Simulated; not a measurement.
# C4H6O2 at 3 levels of theory: results, times and hardware

C4H6O2 (SMILES CC1=C(O)CO1) has 12 atoms, and is taken here as neutral and with spin multiplicity 1. A run at the CCSD(T)/def2-SVP level (114 basis functions) needed 29 s, on 2 threads of an Intel Xeon at 2.5 GHz (Skylake/Cascade Lake). Every run below took under a minute.

Neighbour distances: C–O 1.35 to 1.46 Å, C–C 1.35 to 1.51 Å, O–H 0.97 Å, C–H 1.10 Å. Single points, computed with an electronic-structure code. Each one ran with 2 threads of an Intel Xeon at 2.5 GHz (Skylake/Cascade Lake).
- MP2 (def2-TZVPP, 270 functions; 6 frozen orbitals): 22 s; energy −305.85487 hartree, correlation energy −1.12557 hartree
- CCSD(T) (def2-SVP, 114 functions; 6 frozen orbitals): 29 s; energy −305.35150 hartree, correlation energy −0.97959 hartree

No cost ratio is given, since the runs differ in settings.

Another geometry was used too. Neighbour distances: C–O 1.36 to 1.44 Å, C–C 1.34 to 1.50 Å, O–H 0.96 Å, C–H 1.09 Å. Single point, run with an electronic-structure code. Settings: def2-SVP (114 functions); no search from other starts. r²SCAN-D4 took 3.6 s on 2 threads of an Intel Xeon at 2.5 GHz (Skylake/Cascade Lake). Result: energy −306.00433 hartree, HOMO–LUMO gap 4.93 eV.

The CCSD(T)/def2-SVP run was launched with `dft run input.yaml --threads 2 --pin off --max-ram 5220MiB --events-out events.jsonl --progress --plain --runs-dir runs`.

Times are wall-clock times, each measured once on a host shared with other jobs, which makes it rough. The program was a development build of December 2026, and later builds may differ in speed. Unless noted, its times include a search for a lower state from other starts. The results hold for the settings shown, and need not be converged.
